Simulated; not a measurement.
The cost of calculations on C14H16Cr

C14H16Cr has 31 atoms, and is taken here as neutral and with spin multiplicity 1. A run at the HSE06-D4/def2-TZVP level (575 basis functions) finished in 4.6 s, on one NVIDIA H100 GPU and 2 threads of an AMD EPYC 7R13 (Zen 3), building on an earlier run. Every run below took under ten seconds.

Neighbour distances: Cr–C 2.14 to 2.17 Å, C–C 1.43 to 1.50 Å, C–H 1.10 to 1.11 Å. Single points, run with an electronic-structure code. Settings: def2-TZVP (575 functions); no search from other starts; density fitting; started from an earlier run. Each one ran with one NVIDIA H100 GPU and 2 threads of an AMD EPYC 7R13 (Zen 3).

Method        Energy (hartree)  HOMO–LUMO gap (eV)  Wall time
PBE-D4        −1586.94565       1.85                3.2 s
r²SCAN-D4     −1587.50929       2.23                3.7 s
BHLYP-D4      −1587.40790       6.44                3.4 s
CAM-B3LYP-D4  −1587.55434       6.80                4.0 s
HSE06-D4      −1586.93754       3.65                4.6 s

No ratio to PBE-D4 is drawn for the higher levels, because of a start from an earlier run.

The HSE06-D4 run was launched with:
    dft run in.yaml --threads 2 --pin off --events-out ev --progress --plain --max-ram 22528MiB --backend cuda --devices 0, --max-vram 18GiB

Times are wall-clock times, each measured once on a shared host, where other jobs can slow it. Other jobs may have used the GPU too. The times of the program are those of a development build of December 2026. The results hold for the settings shown, and need not be converged.
